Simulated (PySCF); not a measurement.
# The cost of calculations on CDyO

CDyO has 3 atoms, and is taken here with a charge of +3 and with spin multiplicity 1. A run at the TPSSh level (61 basis functions) needed 1.7 s in PySCF, on 2 threads of an Arm Neoverse V1, building on an earlier run. Every run below took under ten seconds.

Neighbour distances: Dy–C 2.56 Å, C–O 1.11 Å. Single points with forces, run with PySCF 2.14.0. Settings: Dy lcecp-1-SVP with ECP55, C def2-SVP, O def2-SVP (61 functions); density fitting; 9 f electrons in the core, outside the multiplicity; started from an earlier run. Each one ran with 2 threads of an Arm Neoverse V1.

| Method | Energy (hartree) | HOMO–LUMO gap (eV) | Wall time |
| --- | --- | --- | --- |
| revPBE | −148.89214 | 4.78 | 1.5 s |
| TPSSh | −148.88598 | 6.17 | 1.7 s |

No ratio is drawn from the two times, because of a start from an earlier run.

The TPSSh run was launched with `OMP_NUM_THREADS=2 python run.py`.

Times are wall-clock times, each measured once on a shared host, where other jobs can slow it. The results hold for the settings shown, and need not be converged.
